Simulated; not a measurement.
# Timings for Mg5Ti: PBE and r²SCAN

The system is a crystal of composition Mg5Ti. A run at the r²SCAN level (6 atoms, 6×6×8 k mesh) finished in 15 s, on 1 thread of an Intel Xeon Platinum 8581C (Emerald Rapids). Every run below took under a minute.

Cell: 6 atoms, space group P-62m, edges of 5.482, 5.482 and 5.037 Å, angles of 90°, 90° and 120°, 21.85 Å³ per atom. Single points with forces and stress, computed with an electronic-structure code. Settings: a 6×6×8 k mesh; no spin polarisation. Hardware for each run: 1 thread of an Intel Xeon Platinum 8581C (Emerald Rapids).
- PBE (plane waves to 420 eV with PAW): 6.2 s; no gap, pressure −0.4 GPa, largest force 0.095 eV/Å
- r²SCAN (plane waves to 500 eV with PAW): 15 s; no gap, pressure −1.0 GPa, largest force 0.069 eV/Å

No cost ratio is given, since the runs differ in settings.

The r²SCAN run was launched with `dft run input.yaml --threads 1 --pin off --max-ram 2560MiB --backend cpu --events-out ev --progress --plain --runs-dir out`.

Each time is the wall time of a single run on a shared host, where other jobs can slow it. The times of the program are those of a development build of December 2026. The results hold for the settings shown, and need not be converged.
